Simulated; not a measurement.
# What PBE and HSE06 cost for TiBrF3

The system is a periodic cell of composition TiBrF3. A run at the HSE06 level (5 atoms, 4×4×4 k mesh) needed 23 min, on 1 thread of an Arm Neoverse V2.

Cell: 5 atoms, space group P1, edges of 5.076, 5.098 and 6.648 Å, angles of 102.8°, 104.3° and 111.5°, 29.12 Å³ per atom. Single points, run with an electronic-structure code. Settings: no spin polarisation. Each one ran with 1 thread of an Arm Neoverse V2.

| Method | Basis | k mesh | Gap (eV) | Pressure (GPa) | Largest force (eV/Å) | Wall time | Notes |
| --- | --- | --- | --- | --- | --- | --- | --- |
| PBE | PAW, 420 eV | 6×6×4 | 3.60 | – | – | 24 s | started from an earlier run; also analysis of states |
| r²SCAN | PAW, 500 eV | 6×6×4 | 3.95 | −1.2 | 0.384 | 49 s | also forces and stress |
| HSE06 | PAW, 420 eV | 4×4×4 | 4.98 | −1.6 | 0.675 | 23 min | also forces, stress, bands on a path, DOS, populations and fields on a grid |

No ratio to PBE is drawn for r²SCAN or HSE06, since the runs differ in settings.

The HSE06 run was launched with `dft run input.yaml --threads 1 --pin off --max-ram 2560MiB --backend cpu --events-out ev --progress --plain --runs-dir out`.

Each time is the wall time of a single run on a host shared with other jobs, which makes it rough. The program was a development build of December 2026, and later builds may differ in speed. Gaps are read on the k mesh, which can miss the band edges. The results hold for the settings shown, and need not be converged.
